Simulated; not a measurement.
# ScGa7N8: results and run times by method

The system is a periodic cell of composition ScGa7N8. A run at the r²SCAN level (96 atoms, 1×1×1 shifted k mesh) took 20 s, on one NVIDIA H100 GPU and 4 threads of an AMD EPYC 7R13 (Zen 3).

Cell: 96 atoms, space group P1, edges of 9.665, 11.170 and 10.410 Å, angles of 90°, 11.71 Å³ per atom. Single point with forces, populations and analysis of states, computed with an electronic-structure code. Settings: plane waves to 500 eV with PAW; a 1×1×1 shifted k mesh; no spin polarisation; symmetry off. r²SCAN took 20 s on one NVIDIA H100 GPU and 4 threads of an AMD EPYC 7R13 (Zen 3). Result: gap 3.67 eV, largest force 0.142 eV/Å.

Starting cell: 96 atoms, space group P1, edges of 9.731, 11.237 and 10.195 Å, angles of 90°, 11.61 Å³ per atom. Relaxation of the atoms and part of the cell, run with an electronic-structure code. Further output: populations and fields on a grid. Settings: plane waves to 420 eV with PAW; a 1×1×1 shifted k mesh; no spin polarisation; symmetry off. PBEsol took 42 s on one NVIDIA H100 GPU and 4 threads of an AMD EPYC 7R13 (Zen 3). Result: relaxed volume 11.71 Å³/atom, gap 3.20 eV.

The r²SCAN run was launched with `dft run in.yaml --threads 4 --pin off --max-ram 61750MiB --runs-dir r --events-out ev --progress --plain --backend cuda --devices 0, --max-vram 37GiB`.

Each time is the wall time of a single run on a shared host, where other jobs can slow it. Other jobs may have used the GPU too. The times of the program are those of a development build of December 2026. Gaps are read on the k mesh, which can miss the band edges. Results belong to these settings; their convergence is not shown here.
